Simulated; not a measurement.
# What r²SCAN and HSE06 cost for Si16C15AsH

The system is a supercell of composition Si16C15AsH with a charge of +1 per cell. A run at the HSE06 level (33 atoms, 1×1×1 shifted k mesh) needed 9.7 s, on one NVIDIA H100 GPU and 4 threads of an AMD EPYC 7R13 (Zen 3).

Cell: 33 atoms, edges of 6.156, 6.156 and 10.076 Å, angles of 90°, 90° and 120°, 10.02 Å³ per atom. Single points with forces, populations and analysis of states, computed with an electronic-structure code. Settings: a 1×1×1 shifted k mesh; spin-polarised; symmetry off.
- r²SCAN (plane waves to 500 eV with PAW): 20 s on 4 threads of an AMD EPYC 7R13 (Zen 3); gap 1.29 eV, largest force 0.301 eV/Å, net moment 1.00 μB
- HSE06 (plane waves to 420 eV with PAW): 9.7 s on one NVIDIA H100 GPU and 4 threads of an AMD EPYC 7R13 (Zen 3); largest force 0.239 eV/Å

No ratio is drawn from the two times, since the runs differ in hardware and settings. At one k point in this cell, the results of HSE06 may be off.

The HSE06 run was launched with `dft run in.yaml --threads 4 --pin off --max-ram 42750MiB --runs-dir r --events-out ev --progress --plain --backend cuda --devices 0, --max-vram 37GiB`.

Times are wall-clock times, each measured once on a host shared with other jobs, which makes it rough. Other jobs may have used the GPU too. The program was a development build of December 2026, and later builds may differ in speed. With spin, its times can include a search for a lower state. Gaps lie between the cell's highest filled and lowest empty level on the k mesh. The 1×1×1 mesh is coarse, and a denser one would cost more. Results belong to these settings; their convergence is not shown here.
